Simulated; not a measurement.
# Timings for CH5GaN: r²SCAN and PBE0

CH5GaN (SMILES C=[N][GaH3-]) has 8 atoms, and is taken here with a charge of −1 and with spin multiplicity 3, which need not be its ground state. A run at the PBE0/def2-TZVPD level (173 basis functions) took 7.8 s, on 2 threads of an Arm Neoverse V1. Every run below took under ten seconds.

Neighbour distances: Ga–N 2.00 Å, C–N 1.27 Å, Ga–H 1.62 to 1.64 Å, C–H 1.13 Å. Single point, computed with an electronic-structure code. Settings: def2-TZVPD (173 functions); unrestricted. PBE0 took 7.8 s on 2 threads of an Arm Neoverse V1. Result: energy −2020.27928 hartree.

Another geometry was used too. Neighbour distances: Ga–N 1.96 Å, C–N 1.26 Å, Ga–H 1.60 to 1.62 Å, C–H 1.12 Å. Single point, computed with an electronic-structure code. Settings: def2-SVPD (118 functions); unrestricted; no search from other starts. r²SCAN-D4 took 3.9 s on 2 threads of an Arm Neoverse V1. Result: energy −2020.23915 hartree.

The PBE0/def2-TZVPD run was launched with `dft run input.yaml --threads 2 --pin off --max-ram 4350MiB --events-out events.jsonl --progress --plain --runs-dir runs`.

Times are wall-clock times, each measured once on a host shared with other jobs, which makes it rough. The times of the program are those of a development build of December 2026. Unless noted, its times include a search for a lower state from other starts. Results belong to these settings; their convergence is not shown here.
